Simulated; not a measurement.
# What HF and r²SCAN cost for C5H3BFN

C5H3BFN (SMILES N#CC1=C(F)BC=C1) has 11 atoms, and is taken here as neutral and with spin multiplicity 1. A run at the r²SCAN-D4/def2-SVP level (127 basis functions) finished in 3.3 s, on 2 threads of an Arm Neoverse V2. Every run below took under ten seconds.

Neighbour distances include: C–F 1.34 Å, C–N 1.15 Å, C–C 1.34 to 1.50 Å, B–C 1.56 to 1.58 Å. Single points, run with an electronic-structure code. Hardware for each run: 2 threads of an Arm Neoverse V2.
- r²SCAN-D4 (def2-SVP, 127 functions; no search from other starts): 3.3 s; energy −371.20572 hartree, HOMO–LUMO gap 1.60 eV
- HF (STO-3G, 43 functions): 0.26 s; energy −364.82982 hartree

No ratio is drawn from the two times, since the runs differ in settings.

The r²SCAN-D4/def2-SVP run was launched with `dft run input.yaml --threads 2 --pin off --max-ram 5220MiB --events-out events.jsonl --progress --plain --runs-dir runs`.

Times are wall-clock times, each measured once on a shared host, where other jobs can slow it. The times of the program are those of a development build of December 2026. Unless noted, its times include a search for a lower state from other starts. The results hold for the settings shown, and need not be converged.
